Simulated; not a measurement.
# The cost of calculations on CH3B2

CH3B2 (SMILES B=C[BH+]) has 6 atoms, and is taken here with a charge of +1 and with spin multiplicity 3, which need not be its ground state. A run at the PBE0/def2-TZVPD level (138 basis functions) took 14 s, on 1 thread of an Intel Xeon at 2.5 GHz (Skylake/Cascade Lake).

Neighbour distances: B–C 1.42 Å, C–H 1.10 Å, B–H 1.17 Å. Single point, run with an electronic-structure code. Settings: def2-TZVPD (138 functions); unrestricted. PBE0 took 14 s on 1 thread of an Intel Xeon at 2.5 GHz (Skylake/Cascade Lake). Result: energy −88.99608 hartree.

Another geometry was used too. Neighbour distances: B–C 1.42 Å, C–H 1.10 Å, B–H 1.15 Å. Single point, run with an electronic-structure code. Settings: def2-SVP (57 functions); unrestricted; no search from other starts. r²SCAN-D4 took 3.9 s on 1 thread of an Intel Xeon at 2.5 GHz (Skylake/Cascade Lake). Result: energy −88.96190 hartree.

The PBE0/def2-TZVPD run was launched with `dft run input.yaml --threads 1 --pin off --max-ram 2610MiB --events-out events.jsonl --progress --plain --runs-dir runs`.

Times are wall-clock times, each measured once on a shared host, where other jobs can slow it. The times of the program are those of a development build of December 2026. Unless noted, its times include a search for a lower state from other starts. The results hold for the settings shown, and need not be converged.
